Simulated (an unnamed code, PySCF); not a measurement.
C4H5FSi at 4 levels of theory: results, times and hardware

C4H5FSi (SMILES F[SiH]1C=CC=C1) has 11 atoms, and is taken here as neutral and with spin multiplicity 1. A run at the CCSD(T)/def2-SVP level (113 basis functions) finished in 14 s in the unnamed code, on 2 threads of an Arm Neoverse V2.

Neighbour distances include: Si–F 1.63 Å, Si–C 1.87 Å, C–C 1.35 to 1.49 Å, Si–H 1.49 Å. Single points, computed with the unnamed code. Each one ran with 2 threads of an Arm Neoverse V2.

Method   Basis                       Energy (hartree)  Correlation energy (hartree)  Wall time  Notes
MP2      def2-TZVPP (267 functions)  −543.89144        −0.99071                      8.1 s      10 frozen orbitals
CCSD(T)  def2-SVP (113 functions)    −543.36157        −0.86752                      14 s       10 frozen orbitals

No ratio is drawn from the two times, since the runs differ in settings.

Another geometry was used too. Neighbour distances include: Si–F 1.62 Å, Si–C 1.89 Å, C–C 1.34 to 1.46 Å, Si–H 1.45 Å. NMR calculation, computed with PySCF 2.14.0 (with in-house routines). Settings: pcSseg-1 (134 functions); density fitting; continuum solvent, tetrahydrofuran; B3LYP. Result: mean C shielding 37.0 ppm, mean H shielding 25.51 ppm, HOMO–LUMO gap 4.50 eV.

Neighbour distances include: Si–F 1.62 Å, Si–C 1.89 Å, C–C 1.34 to 1.46 Å, Si–H 1.45 Å. Single point, computed with the unnamed code. Settings: def2-SVP (113 functions); no search from other starts. r²SCAN-D4 took 2.2 s on 2 threads of an Arm Neoverse V2. Result: energy −544.33917 hartree, HOMO–LUMO gap 3.28 eV.

The CCSD(T)/def2-SVP run was launched with:
    dft run input.yaml --threads 2 --pin off --max-ram 5220MiB --events-out events.jsonl --progress --plain --runs-dir runs

Each time is the wall time of a single run on a shared host, where other jobs can slow it. The times of the unnamed code are those of a development build of December 2026. Unless noted, its times include a search for a lower state from other starts. Results belong to these settings; their convergence is not shown here.
